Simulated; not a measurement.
# How long does HSE06 take for Ga13Al3As16?

The system is a periodic cell of composition Ga13Al3As16. A run at the HSE06 level (64 atoms, 1×1×1 k mesh) took 34 s, on one NVIDIA H100 GPU and 10 threads of an AMD EPYC 7R13 (Zen 3). Every run below took under a minute.

Cell: 64 atoms, space group P1, edges of 11.325 Å, angles of 90°, 22.69 Å³ per atom. Single points with forces, populations and analysis of states, computed with an electronic-structure code. Settings: a 1×1×1 k mesh; no spin polarisation. Each one ran with one NVIDIA H100 GPU and 10 threads of an AMD EPYC 7R13 (Zen 3).

| Method | Basis | Gap (eV) | Largest force (eV/Å) | Wall time | Notes |
| --- | --- | --- | --- | --- | --- |
| PBE | PAW, 420 eV | 0.72 | 0.125 | 3.2 s | also fields on a grid |
| r²SCAN | PAW, 500 eV | 1.23 | 0.070 | 5.2 s |  |
| HSE06 | PAW, 420 eV | 1.67 | 0.088 | 34 s |  |

No ratio to PBE is drawn for r²SCAN or HSE06, since the runs differ in settings. The gap is 0.95 eV wider with HSE06 than with PBE.

The HSE06 run was launched with `dft run in.yaml --threads 10 --pin off --max-ram 102600MiB --runs-dir r --events-out ev --progress --plain --backend cuda --devices 0, --max-vram 75GiB`.

Each time is the wall time of a single run on a host shared with other jobs, which makes it rough. Other jobs may have used the GPU too. The times of the program are those of a development build of December 2026. Gaps are read on the k mesh, which can miss the band edges. The results hold for the settings shown, and need not be converged.
